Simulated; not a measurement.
# InSi3H7: results and run times by method

InSi3H7 (SMILES [SiH3][Si-]([SiH3])[InH+]) has 11 atoms, and is taken here as neutral and with spin multiplicity 1. A run at the r²SCAN-D4/def2-SVP level (115 basis functions) took 1.4 s, on 2 threads of an Intel Xeon 6975P-C (Granite Rapids). Every run below took under ten seconds.

Neighbour distances: In–Si 2.87 Å, Si–Si 2.36 Å, In–H 2.11 Å, Si–H 1.47 to 1.48 Å. Single points, run with an electronic-structure code. Hardware for each run: 2 threads of an Intel Xeon 6975P-C (Granite Rapids).
- r²SCAN-D4 (def2-SVP, 115 functions; no search from other starts; core potential): 1.4 s; energy −1062.46037 hartree, HOMO–LUMO gap 2.16 eV
- HF (STO-3G, 61 functions): 0.52 s; energy −6543.63252 hartree

No ratio is drawn from the two times, since the runs differ in settings.

The r²SCAN-D4/def2-SVP run was launched with `dft run input.yaml --threads 2 --pin off --max-ram 4350MiB --events-out events.jsonl --progress --plain --runs-dir runs`.

Each time is the wall time of a single run on a host shared with other jobs, which makes it rough. The times of the program are those of a development build of December 2026. Unless noted, its times include a search for a lower state from other starts. The results hold for the settings shown, and need not be converged.
